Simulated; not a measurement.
# What PBE and r²SCAN cost for RbIn4

The system is a crystal of composition RbIn4. A run at the r²SCAN level (5 atoms, 10×10×10 k mesh) finished in 4.1 min, on 1 thread of an Arm Neoverse V2. Every run below took under five minutes.

Cell: 5 atoms, space group I4/mmm, edges of 7.359 Å, angles of 139.9°, 139.9° and 58°, 32.74 Å³ per atom. Single points with forces, stress, bands on a path, DOS, Bader charges and populations, run with an electronic-structure code. Settings: a 10×10×10 k mesh; no spin polarisation. Hardware for each run: 1 thread of an Arm Neoverse V2.
- LDA (plane waves to 420 eV with PAW; also fields on a grid): 2.6 min; no gap, pressure −3.3 GPa, largest force 0.132 eV/Å
- PBE (plane waves to 420 eV with PAW; also fields on a grid): 2.7 min; no gap, pressure 0.0 GPa, largest force 0.000 eV/Å
- r²SCAN (plane waves to 500 eV with PAW): 4.1 min; no gap, pressure −1.4 GPa, largest force 0.054 eV/Å

No ratio to PBE is drawn for r²SCAN, since the runs differ in settings.

The r²SCAN run was launched with `dft run input.yaml --threads 1 --pin off --max-ram 2560MiB --backend cpu --events-out ev --progress --plain --runs-dir out`.

Each time is the wall time of a single run on a shared host, where other jobs can slow it. The program was a development build of December 2026, and later builds may differ in speed. The results hold for the settings shown, and need not be converged.
